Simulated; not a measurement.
# What r²SCAN and CCSD(T) cost for CBrClFSi

CBrClFSi (SMILES FC(Br)=[Si+]Cl) has 5 atoms, and is taken here with a charge of +1 and with spin multiplicity 1. A run at the CCSD(T)/def2-SVP level (96 basis functions) finished in 11 s, on 1 thread of an Arm Neoverse V2. Every run below took under a minute.

Neighbour distances: C–Br 1.83 Å, Si–Cl 2.06 Å, Si–C 2.07 Å, C–F 1.28 Å. Single points, computed with an electronic-structure code. Each run used 1 thread of an Arm Neoverse V2.
- PBE0 (def2-TZVPD, 223 functions; also forces): 15 s; energy −3460.82607 hartree, HOMO–LUMO gap 3.74 eV
- MP2 (def2-TZVPP, 194 functions; 21 frozen orbitals): 9.9 s; energy −3458.84163 hartree, correlation energy −0.93616 hartree
- CCSD(T) (def2-SVP, 96 functions; 21 frozen orbitals): 11 s; energy −3457.94464 hartree, correlation energy −0.79403 hartree

No ratio to PBE0/def2-TZVPD is drawn for MP2/def2-TZVPP or CCSD(T)/def2-SVP, since the runs differ in settings.

Another geometry was used too. Neighbour distances: C–Br 1.88 Å, Si–Cl 1.93 Å, Si–C 1.87 Å, C–F 1.31 Å. Single point, run with an electronic-structure code. Settings: def2-SVP (96 functions); no search from other starts. r²SCAN-D4 took 2.7 s on 1 thread of an Arm Neoverse V2. Result: energy −3460.64987 hartree.

The CCSD(T)/def2-SVP run was launched with `dft run input.yaml --threads 1 --pin off --max-ram 2610MiB --events-out events.jsonl --progress --plain --runs-dir runs`.

Each time is the wall time of a single run on a host shared with other jobs, which makes it rough. The program was a development build of December 2026, and later builds may differ in speed. Unless noted, its times include a search for a lower state from other starts. The results hold for the settings shown, and need not be converged.
